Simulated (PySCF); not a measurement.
# CH8NPSSi at 5 levels of theory: results, times and hardware

CH8NPSSi (SMILES CS[SiH](N)P) has 13 atoms, and is taken here as neutral and with spin multiplicity 1. An NMR calculation at the B3LYP/pcSseg-1 level (146 basis functions) needed 12 s in PySCF, on 1 thread of an Arm Neoverse V1.

Neighbour distances include: Si–S 2.14 Å, Si–P 2.27 Å, C–S 1.82 Å, Si–N 1.73 Å. NMR calculations, run with PySCF 2.14.0 (with in-house routines). Settings: pcSseg-1 (146 functions); density fitting. Hardware for each run: 1 thread of an Arm Neoverse V1.

| Method | Mean C shielding (ppm) | Mean H shielding (ppm) | HOMO–LUMO gap (eV) | Wall time |
| --- | --- | --- | --- | --- |
| B97-D | 166.3 | 29.36 | 5.16 | 18 s |
| PBE | 168.7 | 29.12 | 5.08 | 19 s |
| B3LYP | 167.7 | 29.39 | 6.65 | 12 s |
| PBE0 | 173.6 | 29.24 | 7.12 | 13 s |
| ωB97X-D | 173.9 | 29.39 | 10.69 | 20 s |

On like hardware and at like settings, B3LYP took about 0.62 times as long as PBE. A ratio under one can come from fewer iterations or a quieter host. No ratio to PBE is drawn for PBE0 or ωB97X-D, because of possibly different loads on the hosts.

Each time is the wall time of a single run on a shared host, where other jobs can slow it. The results hold for the settings shown, and need not be converged.
